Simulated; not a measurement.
# Timings for AlSiNH6: HF and r²SCAN

AlSiNH6 has 9 atoms, and is taken here as neutral and with spin multiplicity 1. A run at the r²SCAN-D4/def2-SVP level (80 basis functions) finished in 4.5 s, on 1 thread of an AMD EPYC (Zen 3). Every run below took under ten seconds.

Neighbour distances: Al–Si 2.51 Å, Si–N 1.58 Å, Al–H 1.59 to 1.60 Å, N–H 1.00 Å. No bond of normal length joins AlSiNH4, H and H, which come within 0.82 Å. Single points, run with an electronic-structure code. Each one ran with 1 thread of an AMD EPYC (Zen 3).
- r²SCAN-D4 (def2-SVP, 80 functions; no search from other starts): 4.5 s; energy −589.87535 hartree
- HF (STO-3G, 29 functions): 0.35 s; energy −581.66700 hartree

No cost ratio is given, since the runs differ in settings.

The r²SCAN-D4/def2-SVP run was launched with `dft run input.yaml --threads 1 --pin off --max-ram 2610MiB --events-out events.jsonl --progress --plain --runs-dir runs`.

Each time is the wall time of a single run on a shared host, where other jobs can slow it. The program was a development build of December 2026, and later builds may differ in speed. Unless noted, its times include a search for a lower state from other starts. Results belong to these settings; their convergence is not shown here.
